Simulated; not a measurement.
# C2H4AlBr at 2 levels of theory: results, times and hardware

C2H4AlBr has 8 atoms, and is taken here with a charge of +1 and with spin multiplicity 2. A run at the r²SCANh-D3(BJ)/def2-TZVPP level (208 basis functions) finished in 16 s, on 2 threads of an Arm Neoverse V1. Every run below took under a minute.

Neighbour distances: Al–Br 2.24 Å, Al–C 1.89 Å, C–C 1.61 Å, C–H 1.09 Å. Single points, computed with an electronic-structure code. Settings: unrestricted. Hardware for each run: 2 threads of an Arm Neoverse V1.

| Method | Basis | Energy (hartree) | Wall time | Notes |
| --- | --- | --- | --- | --- |
| revPBE0-D3(BJ) | def2-SVP (98 functions) | −2894.21788 | 2.6 s | also forces |
| r²SCANh-D3(BJ) | def2-TZVPP (208 functions) | −2894.85340 | 16 s |  |

No ratio is drawn from the two times, since the runs differ in settings.

The r²SCANh-D3(BJ)/def2-TZVPP run was launched with `dft run in.yaml --threads 2 --pin off --events-out ev --progress --plain --max-ram 4352MiB`.

Times are wall-clock times, each measured once on a shared host, where other jobs can slow it. The program was a development build of December 2026, and later builds may differ in speed. Unless noted, its times include a search for a lower state from other starts. The results hold for the settings shown, and need not be converged.
